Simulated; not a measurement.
CH6GeTe at 8 levels of theory: results, times and hardware

CH6GeTe (SMILES [GeH3][CH2][TeH]) has 9 atoms, and is taken here as neutral and with spin multiplicity 1. A run at the CCSD(T)/def2-TZVPP level (213 basis functions) finished in 2.3 min, on 4 threads of an Arm Neoverse V1. Every run below took under five minutes.

Neighbour distances include: C–Te 2.14 Å, Ge–C 1.96 Å, Te–H 1.66 Å, Ge–H 1.54 Å. Single points, run with an electronic-structure code. Settings: core potential. Each run used 4 threads of an Arm Neoverse V1.

Method     Basis                       Energy (hartree)  Correlation energy (hartree)  HOMO–LUMO gap (eV)  Dipole (D)  Wall time  Notes
PBE-D4     def2-TZVPP (213 functions)  −2386.35541       –                             3.54                1.09        2.2 s      also forces
r²SCAN-D4  def2-TZVPP (213 functions)  −2386.80759       –                             3.99                1.16        4.6 s      also forces
PBE0-D4    def2-TZVPP (213 functions)  −2386.43926       –                             5.40                –           2.8 s
ωB97M-V    def2-TZVPP (213 functions)  −2386.55413       –                             9.30                1.06        11 s       also forces
ωB97X-V    def2-TZVPP (213 functions)  −2386.52211       –                             9.62                –           7.5 s
B2PLYP     def2-TZVPP (213 functions)  −2386.14850       –                             –                   –           4.8 s      14 frozen orbitals
MP2        def2-QZVPP (408 functions)  −2385.12127       −1.35048                      –                   –           18 s       14 frozen orbitals
CCSD(T)    def2-TZVPP (213 functions)  −2384.67305       −0.94853                      –                   –           2.3 min    14 frozen orbitals

On like hardware and at like settings, r²SCAN-D4/def2-TZVPP took about 2.1 times as long as PBE-D4/def2-TZVPP, and ωB97M-V/def2-TZVPP about 4.9 times. No ratio to PBE-D4/def2-TZVPP is drawn for the other higher levels, since the runs differ in settings.

The CCSD(T)/def2-TZVPP run was launched with:
    dft run in.yaml --threads 4 --pin off --events-out ev --progress --plain --max-ram 10444MiB

Each time is the wall time of a single run on a shared host, where other jobs can slow it. The times of the program are those of a development build of December 2026. Unless noted, its times include a search for a lower state from other starts. The results hold for the settings shown, and need not be converged.
